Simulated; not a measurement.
# The cost of calculations on La3YN4

The system is a crystal of composition La3YN4. A run at the HSE06 level (8 atoms, 6×6×2 k mesh) needed 99 s, on 4 threads of an Intel Xeon 6975P-C (Granite Rapids). Every run below took under five minutes.

Cell: 8 atoms, space group P3m1, edges of 4.115, 4.115 and 11.331 Å, angles of 90°, 90° and 120°, 20.77 Å³ per atom. Single points with forces, stress and bands on a path, computed with an electronic-structure code. Settings: no spin polarisation. Hardware for each run: 4 threads of an Intel Xeon 6975P-C (Granite Rapids).

| Method | Basis | k mesh | Gap (eV) | Pressure (GPa) | Largest force (eV/Å) | Wall time |
| --- | --- | --- | --- | --- | --- | --- |
| PBE | PAW, 420 eV | 12×12×2 | 1.28 | 0.5 | 0.041 | 7.1 s |
| r²SCAN | PAW, 500 eV | 12×12×2 | 1.62 | 0.0 | 0.003 | 7.6 s |
| HSE06 | PAW, 420 eV | 6×6×2 | 2.31 | −1.0 | 0.126 | 99 s |
| PBE0 | PAW, 420 eV | 6×6×2 | 3.00 | −0.9 | 0.126 | 97 s |

No ratio to PBE is drawn for r²SCAN, HSE06 or PBE0, since the runs differ in settings.

Starting cell: 8 atoms, space group P3m1, edges of 4.085, 4.085 and 11.617 Å, angles of 90°, 90° and 120°, 20.98 Å³ per atom. Relaxation of cell and atoms, computed with an electronic-structure code. Settings: plane waves to 500 eV with PAW; a 6×6×2 k mesh; no spin polarisation. r²SCAN took 25 s on 4 threads of an Intel Xeon 6975P-C (Granite Rapids). Result: relaxed volume 20.77 Å³/atom, gap 1.62 eV.

The HSE06 run was launched with `dft run input.yaml --threads 4 --pin off --max-ram 6451MiB --backend cpu --events-out ev --progress --plain --runs-dir out`.

Times are wall-clock times, each measured once on a host shared with other jobs, which makes it rough. The times of the program are those of a development build of December 2026. Gaps are read on the k mesh, which can miss the band edges. Results belong to these settings; their convergence is not shown here.
